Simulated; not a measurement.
# What r²SCAN and PBE0 cost for AlSiHSO2

AlSiHSO2 (SMILES [OH][Al-]12[O][Si]1=[S+]2) has 6 atoms, and is taken here as neutral and with spin multiplicity 3, which need not be its ground state. A run at the PBE0/def2-TZVPD level (221 basis functions) finished in 52 s, on 1 thread of an AMD EPYC (Zen 3).

Neighbour distances include: Si–S 2.25 Å, Al–S 2.17 Å, Al–Si 2.62 Å, Si–O 1.68 Å. Single point, run with an electronic-structure code. Settings: def2-TZVPD (221 functions); unrestricted. PBE0 took 52 s on 1 thread of an AMD EPYC (Zen 3). Result: energy −1080.83721 hartree.

Another geometry was used too. Neighbour distances include: Si–S 2.33 Å, Al–S 2.19 Å, Al–Si 2.63 Å, Si–O 1.61 Å. Single point, computed with an electronic-structure code. Settings: def2-SVP (87 functions); unrestricted; no search from other starts. r²SCAN-D4 took 13 s on 1 thread of an AMD EPYC (Zen 3). Result: energy −1080.69760 hartree.

The PBE0/def2-TZVPD run was launched with `dft run input.yaml --threads 1 --pin off --max-ram 2610MiB --events-out events.jsonl --progress --plain --runs-dir runs`.

Each time is the wall time of a single run on a host shared with other jobs, which makes it rough. The times of the program are those of a development build of December 2026. Unless noted, its times include a search for a lower state from other starts. The results hold for the settings shown, and need not be converged.
